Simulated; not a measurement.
CaCd: results and run times by method

The system is a crystal of composition CaCd. A relaxation of cell and atoms at the r²SCAN level (2 atoms, 14×14×14 k mesh) finished in 27 s, on 1 thread of an Intel Xeon Platinum 8488C (Sapphire Rapids). Every run below took under a minute.

Starting cell: 2 atoms, space group Pm-3m, edges of 3.809 Å, angles of 90°, 27.64 Å³ per atom. Relaxations of cell and atoms, computed with an electronic-structure code. Settings: a 14×14×14 k mesh; no spin polarisation.

Method      Basis        Relaxed volume (Å³/atom)  Gap (eV)  Wall time  Hardware
PBE-D3(BJ)  PAW, 420 eV  26.86                     none      24 s       1 thread, Intel Xeon Platinum 8259CL (Cascade Lake)
r²SCAN      PAW, 500 eV  27.81                     none      27 s       1 thread, Intel Xeon Platinum 8488C (Sapphire Rapids)

No cost ratio is given, since the runs differ in hardware and settings.

The r²SCAN run was launched with:
    dft run input.yaml --threads 1 --pin off --max-ram 2560MiB --backend cpu --events-out ev --progress --plain --runs-dir out

Each time is the wall time of a single run on a host shared with other jobs, which makes it rough. The times of the program are those of a development build of December 2026. The results hold for the settings shown, and need not be converged.
